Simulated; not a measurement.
# How long does PBE0 take for GeSiNH6F?

GeSiNH6F (SMILES N[SiH](F)[GeH3]) has 10 atoms, and is taken here as neutral and with spin multiplicity 3, which need not be its ground state. A run at the PBE0/def2-TZVPD level (228 basis functions) took 91 s, on 2 threads of an AMD EPYC (Zen 3).

Neighbour distances include: Ge–Si 2.38 Å, Si–F 1.64 Å, Si–N 1.72 Å, Ge–H 1.54 to 1.55 Å. Single point, computed with an electronic-structure code. Settings: def2-TZVPD (228 functions); unrestricted. PBE0 took 91 s on 2 threads of an AMD EPYC (Zen 3). Result: energy −2524.10877 hartree.

Another geometry was used too. Neighbour distances include: Ge–Si 2.32 Å, Si–F 1.61 Å, Si–N 1.71 Å, Ge–H 1.50 Å. Single point, computed with an electronic-structure code. Settings: def2-SVP (108 functions); unrestricted; no search from other starts. r²SCAN-D4 took 6.0 s on 2 threads of an Arm Neoverse V2. Result: energy −2523.99056 hartree.

The PBE0/def2-TZVPD run was launched with `dft run input.yaml --threads 2 --pin off --max-ram 5220MiB --events-out events.jsonl --progress --plain --runs-dir runs`.

Times are wall-clock times, each measured once on a host shared with other jobs, which makes it rough. The times of the program are those of a development build of December 2026. Unless noted, its times include a search for a lower state from other starts. The results hold for the settings shown, and need not be converged.
